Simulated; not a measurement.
Timings for Mo3: PBE, RPA@PBE and more

Mo3 has 3 atoms, and is taken here as neutral and with spin multiplicity 1. A run at the RPA@PBE/def2-TZVP level (120 basis functions) needed 6.5 s, on 4 threads of an Intel Xeon Platinum 8259CL (Cascade Lake), building on an earlier run.

Neighbour distances: Mo–Mo 2.14 to 2.37 Å. Single points, computed with an electronic-structure code. Settings: no search from other starts. Hardware for each run: 4 threads of an Intel Xeon Platinum 8259CL (Cascade Lake).

Method      Basis                      Energy (hartree)  Correlation energy (hartree)  HOMO–LUMO gap (eV)  Wall time  Notes
BLYP-D4     def2-TZVP (120 functions)  −204.46021        –                             0.20                2.0 s      core potential; started from an earlier run
PBE-D4      def2-TZVP (120 functions)  −204.60212        –                             0.20                1.7 s      core potential; started from an earlier run
r²SCAN-D4   def2-TZVP (120 functions)  −204.56731        –                             0.45                2.7 s      core potential; started from an earlier run
HF          STO-3G (81 functions)      −11807.43322      –                             6.61                3.3 s
HSE06-D4    def2-TZVP (120 functions)  −204.40541        –                             0.87                2.3 s      core potential; started from an earlier run
r²SCAN0-D4  def2-TZVP (120 functions)  −204.35632        –                             1.71                3.2 s      core potential; started from an earlier run
ωB97X-V     def2-TZVP (120 functions)  −204.22424        –                             4.87                22 s       core potential; started from an earlier run
MP2         def2-TZVP (120 functions)  −203.75736        −1.55407                      –                   7.0 s      no frozen orbitals; core potential; started from an earlier run
RPA@PBE     def2-TZVP (120 functions)  −204.06686        −1.95028                      –                   6.5 s      no frozen orbitals; core potential; started from an earlier run

No ratio to PBE-D4/def2-TZVP is drawn for the higher levels, because of a start from an earlier run.

The RPA@PBE/def2-TZVP run was launched with:
    dft run in.yaml --threads 4 --pin off --events-out ev --progress --plain --max-ram 3916MiB

Times are wall-clock times, each measured once on a shared host, where other jobs can slow it. The times of the program are those of a development build of December 2026. The results hold for the settings shown, and need not be converged.
